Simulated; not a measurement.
# The cost of calculations on AlH2F

AlH2F has 4 atoms, and is taken here with a charge of +1 and with spin multiplicity 4, which need not be its ground state. A run at the CCSD(T)/def2-QZVPP level (187 basis functions) needed 26 s, on 4 threads of an Arm Neoverse N1. Every run below took under a minute.

Neighbour distances: Al–F 1.67 Å. No bond of normal length joins AlF, H and H, which come within 1.93 Å. Single points, computed with an electronic-structure code. Settings: unrestricted.

| Method | Basis | Energy (hartree) | Correlation energy (hartree) | Wall time | Hardware | Notes |
| --- | --- | --- | --- | --- | --- | --- |
| BLYP | cc-pVDZ (42 functions) | −342.95649 | – | 0.81 s | 1 thread, Arm Neoverse V2 |  |
| PBE | cc-pVDZ (42 functions) | −342.73029 | – | 0.90 s | 1 thread, Arm Neoverse V2 |  |
| r²SCAN | cc-pVDZ (42 functions) | −342.89998 | – | 2.0 s | 1 thread, Arm Neoverse V2 |  |
| HF | cc-pVDZ (42 functions) | −342.07119 | – | 0.33 s | 1 thread, Arm Neoverse V2 |  |
| B3LYP | cc-pVDZ (42 functions) | −342.97931 | – | 1.1 s | 1 thread, Arm Neoverse V2 |  |
| PBE0 | cc-pVDZ (42 functions) | −342.75089 | – | 1.1 s | 1 thread, Arm Neoverse V2 |  |
| ωB97M-V | cc-pVDZ (42 functions) | −342.90020 | – | 4.7 s | 1 thread, Arm Neoverse V2 |  |
| B2PLYP | cc-pVDZ (42 functions) | −342.76779 | – | 1.4 s | 1 thread, Arm Neoverse V2 | 6 frozen orbitals |
| RPA@PBE | cc-pVDZ (42 functions) | −342.41717 | −0.37818 | 1.1 s | 1 thread, Arm Neoverse V2 | 6 frozen orbitals |
| CCSD(T) | cc-pVDZ (42 functions) | −342.29765 | −0.22645 | 1.2 s | 1 thread, Arm Neoverse V2 | 6 frozen orbitals |
| CCSD(T) | def2-TZVPP (101 functions) | −342.42893 | −0.29820 | 4.9 s | 1 × NVIDIA H100 + 2 threads, AMD EPYC 7R13 (Zen 3) | 6 frozen orbitals |
| CCSD(T) | def2-QZVPP (187 functions) | −342.46881 | −0.32523 | 26 s | 4 threads, Arm Neoverse N1 | 6 frozen orbitals |
| CCSDT(Q) | cc-pVDZ (42 functions) | −342.29884 | −0.22763 | 15 s | 1 thread, Arm Neoverse V2 | 6 frozen orbitals |

No ratio to PBE/cc-pVDZ is drawn for the higher levels, because of different hardware or settings or searches for a lower state. CCSDT(Q)/cc-pVDZ lies 1.19 millihartree below CCSD(T)/cc-pVDZ.

The CCSD(T)/def2-QZVPP run was launched with `dft run in.yaml --threads 4 --pin off --events-out ev --progress --plain --max-ram 9574MiB`.

Times are wall-clock times, each measured once on a shared host, where other jobs can slow it. Other jobs may have used the GPU too. The program was a development build of December 2026, and later builds may differ in speed. Unless noted, its times include a search for a lower state from other starts. The results hold for the settings shown, and need not be converged.
